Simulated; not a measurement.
# What PBE0 and CCSD(T) cost for CH5Sn2

CH5Sn2 has 8 atoms, and is taken here with a charge of +1 and with spin multiplicity 1. A run at the CCSD(T)/def2-TZVP level (161 basis functions) needed 21 s, on 2 threads of an Intel Xeon 6975P-C (Granite Rapids). Every run below took under a minute.

Neighbour distances: Sn–Sn 2.79 Å, Sn–C 2.15 Å, Sn–H 1.72 to 1.93 Å, C–H 1.10 Å. Single points, computed with an electronic-structure code. Settings: core potential. Each run used 2 threads of an Intel Xeon 6975P-C (Granite Rapids).

| Method | Basis | Energy (hartree) | Correlation energy (hartree) | HOMO–LUMO gap (eV) | Wall time | Notes |
| --- | --- | --- | --- | --- | --- | --- |
| PBE0 | def2-TZVPD (194 functions) | −469.41920 | – | 3.26 | 3.6 s | also forces |
| CCSD(T) | def2-TZVP (161 functions) | −468.06262 | −0.82057 | – | 21 s | 9 frozen orbitals |

No ratio is drawn from the two times, since the runs differ in settings.

The CCSD(T)/def2-TZVP run was launched with `dft run input.yaml --threads 2 --pin off --max-ram 4350MiB --events-out events.jsonl --progress --plain --runs-dir runs`.

Each time is the wall time of a single run on a shared host, where other jobs can slow it. The times of the program are those of a development build of December 2026. Unless noted, its times include a search for a lower state from other starts. The results hold for the settings shown, and need not be converged.
